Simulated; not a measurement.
# Timings for CCl3HfNO: PBE0 and PBE-QIDH

CCl3HfNO has 7 atoms, and is taken here with a charge of +1 and with spin multiplicity 2. A run at the PBE-QIDH/def2-SVP level (128 basis functions) needed 2.8 min, on 4 threads of an Arm Neoverse V2. Every run below took under ten minutes.

Neighbour distances: Hf–Cl 2.33 Å, Hf–N 2.01 Å, C–O 1.16 Å, C–N 1.21 Å. Single point, run with an electronic-structure code. Settings: def2-SVPD (179 functions); unrestricted; core potential. PBE0 took 6.1 min on 2 threads of an Intel Xeon 6975P-C (Granite Rapids). Result: energy −1595.42022 hartree.

Another geometry was used too. Neighbour distances: Hf–Cl 2.32 Å, Hf–N 2.00 Å, C–O 1.16 Å, C–N 1.21 Å. Single point with forces, run with an electronic-structure code. Settings: def2-SVP (128 functions); unrestricted; core potential. PBE-QIDH (18 frozen orbitals) took 2.8 min on 4 threads of an Arm Neoverse V2. Result: energy −1594.88114 hartree.

The PBE-QIDH/def2-SVP run was launched with `dft run in.yaml --threads 4 --pin off --events-out ev --progress --plain --max-ram 11315MiB`.

Each time is the wall time of a single run on a host shared with other jobs, which makes it rough. The program was a development build of December 2026, and later builds may differ in speed. Unless noted, its times include a search for a lower state from other starts. Results belong to these settings; their convergence is not shown here.
